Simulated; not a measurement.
# C3H2FMg: results and run times by method

C3H2FMg (SMILES [F][Mg][CH]1[C-]=C1) has 7 atoms, and is taken here with a charge of −1 and with spin multiplicity 1. A run at the r²SCAN-D4/def2-SVPD level (120 basis functions) took 0.76 s, on 2 threads of an AMD EPYC 9B45 (Zen 5). Every run below took under ten seconds.

Neighbour distances: Mg–F 1.81 Å, Mg–C 2.11 Å, C–C 1.35 to 1.54 Å, C–H 1.08 to 1.10 Å. Single points, run with an electronic-structure code. Each run used 2 threads of an AMD EPYC 9B45 (Zen 5).
- r²SCAN-D4 (def2-SVPD, 120 functions; no search from other starts): 0.76 s; energy −414.99800 hartree
- HF (STO-3G, 31 functions): 0.08 s; energy −408.13533 hartree

No cost ratio is given, since the runs differ in settings.

The r²SCAN-D4/def2-SVPD run was launched with `dft run input.yaml --threads 2 --pin off --max-ram 4350MiB --events-out events.jsonl --progress --plain --runs-dir runs`.

Each time is the wall time of a single run on a shared host, where other jobs can slow it. The times of the program are those of a development build of December 2026. Unless noted, its times include a search for a lower state from other starts. The results hold for the settings shown, and need not be converged.
